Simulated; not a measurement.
# Timings for CMg: PBE, CCSD(T) and more

CMg has 2 atoms, and is taken here as neutral and with spin multiplicity 3, which need not be its ground state. A run at the CCSD(T)/def2-QZVPP level (120 basis functions) finished in 21 s, on 4 threads of an Arm Neoverse V2. Every run below took under a minute.

Neighbour distances: Mg–C 2.09 Å. Single points, run with an electronic-structure code. Settings: def2-QZVPP (120 functions); unrestricted.

| Method | Energy (hartree) | Correlation energy (hartree) | Wall time | Hardware | Notes |
| --- | --- | --- | --- | --- | --- |
| BLYP | −237.99527 | – | 6.0 s | 1 thread, Arm Neoverse V2 |  |
| PBE | −237.81990 | – | 6.0 s | 1 thread, Arm Neoverse V2 |  |
| B97M-V | −237.95313 | – | 17 s | 1 thread, Arm Neoverse V2 |  |
| r²SCAN | −237.94962 | – | 15 s | 1 thread, Arm Neoverse V2 |  |
| HF | −237.36081 | – | 5.5 s | 1 thread, Arm Neoverse V2 |  |
| B3LYP | −238.01628 | – | 4.3 s | 1 thread, Arm Neoverse V2 |  |
| PBE0 | −237.84024 | – | 4.6 s | 1 thread, Arm Neoverse V2 |  |
| ωB97M-V | −237.96653 | – | 7.5 s | 1 thread, Arm Neoverse V2 |  |
| B2PLYP | −237.84575 | – | 16 s | 1 thread, Arm Neoverse V2 | 6 frozen orbitals |
| CCSD(T) | −237.48875 | −0.12793 | 21 s | 4 threads, Arm Neoverse V2 | 6 frozen orbitals |

No ratio to PBE is drawn for the higher levels, because of different hardware or searches for a lower state. ⟨S²⟩ of the unrestricted determinant reaches 2.91, against 2.00 for a pure spin state. The T1 diagnostic reaches 0.053, so coupled cluster is less dependable here than usual.

The CCSD(T) run was launched with `dft run in.yaml --threads 4 --pin off --events-out ev --progress --plain --max-ram 9574MiB`.

Times are wall-clock times, each measured once on a host shared with other jobs, which makes it rough. The program was a development build of December 2026, and later builds may differ in speed. Unless noted, its times include a search for a lower state from other starts. The results hold for the settings shown, and need not be converged.
